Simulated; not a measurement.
# How long does r²SCAN take for C5H9ClOS?

C5H9ClOS (SMILES COCCC(=S)CCl) has 17 atoms, and is taken here as neutral and with spin multiplicity 1. A run at the r²SCAN-D4/def2-SVP level (165 basis functions) finished in 2.4 s, on 4 threads of an Arm Neoverse V2. Every run below took under ten seconds.

Neighbour distances include: C–Cl 1.80 Å, C–S 1.63 Å, C–O 1.40 to 1.41 Å, C–C 1.49 to 1.55 Å. Single points, computed with an electronic-structure code. Each one ran with 4 threads of an Arm Neoverse V2.

| Method | Basis | Energy (hartree) | Wall time | Notes |
| --- | --- | --- | --- | --- |
| r²SCAN-D4 | def2-SVP (165 functions) | −1128.84436 | 2.4 s | no search from other starts |
| HF | STO-3G (57 functions) | −1113.82282 | 0.26 s |  |

No cost ratio is given, since the runs differ in settings.

The r²SCAN-D4/def2-SVP run was launched with `dft run input.yaml --threads 4 --pin off --max-ram 7830MiB --events-out events.jsonl --progress --plain --runs-dir runs`.

Times are wall-clock times, each measured once on a shared host, where other jobs can slow it. The program was a development build of December 2026, and later builds may differ in speed. Unless noted, its times include a search for a lower state from other starts. The results hold for the settings shown, and need not be converged.
